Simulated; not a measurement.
# What PBEsol and r²SCAN cost for ZrTl2

The system is a crystal of composition ZrTl2. A relaxation of cell and atoms at the r²SCAN level (12 atoms, 12×12×12 k mesh) took 20 min, on 2 threads of an Arm Neoverse V1.

Starting cell: 12 atoms, space group I4_1/amd, edges of 14.421 Å, angles of 162.1°, 162.1° and 25.4°, 23.64 Å³ per atom. Relaxation of cell and atoms, computed with an electronic-structure code. Settings: plane waves to 500 eV with PAW; a 12×12×12 k mesh; no spin polarisation. r²SCAN took 20 min on 2 threads of an Arm Neoverse V1. Result: relaxed volume 23.58 Å³/atom, no gap.

Starting cell: 12 atoms, space group I4_1/amd, edges of 14.348 Å, angles of 162.2°, 162.2° and 25.2°, 22.88 Å³ per atom. Relaxation of cell and atoms, computed with an electronic-structure code. Settings: plane waves to 420 eV with PAW; a 12×12×12 k mesh; no spin polarisation. PBEsol took 8.2 min on 2 threads of an Arm Neoverse V2. Result: relaxed volume 22.86 Å³/atom, no gap.

The r²SCAN run was launched with `dft run input.yaml --threads 2 --pin off --max-ram 5120MiB --backend cpu --events-out ev --progress --plain --runs-dir out`.

Times are wall-clock times, each measured once on a shared host, where other jobs can slow it. The program was a development build of December 2026, and later builds may differ in speed. The results hold for the settings shown, and need not be converged.
